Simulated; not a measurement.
# Timings for Li2I2: PBE, CCSD(T) and more

Li2I2 has 4 atoms, and is taken here with a charge of −1 and with spin multiplicity 2. A run at the CCSD(T)/def2-SVPD level (94 basis functions) took 26 s, on 4 threads of an Arm Neoverse V1, building on an earlier run. Every run below took under a minute.

Neighbour distances: Li–I 2.52 Å. No bond of normal length joins LiI and LiI, which come within 3.24 Å. Single points, computed with an electronic-structure code. Settings: unrestricted; no search from other starts; core potential; started from an earlier run. Hardware for each run: 4 threads of an Arm Neoverse V1.

| Method | Basis | Energy (hartree) | Correlation energy (hartree) | Wall time | Notes |
| --- | --- | --- | --- | --- | --- |
| PBE-D4 | def2-TZVPD (152 functions) | −610.60736 | – | 2.4 s | also forces |
| r²SCAN-D4 | def2-TZVPD (152 functions) | −610.90606 | – | 5.5 s |  |
| BHLYP-D4 | def2-TZVPD (152 functions) | −610.59244 | – | 3.5 s |  |
| PBE0-D4 | def2-TZVPD (152 functions) | −610.67337 | – | 3.5 s |  |
| ωB97X-V | def2-TZVPD (152 functions) | −610.64683 | – | 12 s |  |
| CCSD(T) | def2-SVPD (94 functions) | −608.73542 | −0.29421 | 26 s | 8 frozen orbitals |

No ratio to PBE-D4/def2-TZVPD is drawn for the higher levels, since the runs differ in settings.

The CCSD(T)/def2-SVPD run was launched with `dft run in.yaml --threads 4 --pin off --events-out ev --progress --plain --max-ram 3916MiB`.

Times are wall-clock times, each measured once on a host shared with other jobs, which makes it rough. The program was a development build of December 2026, and later builds may differ in speed. The results hold for the settings shown, and need not be converged.
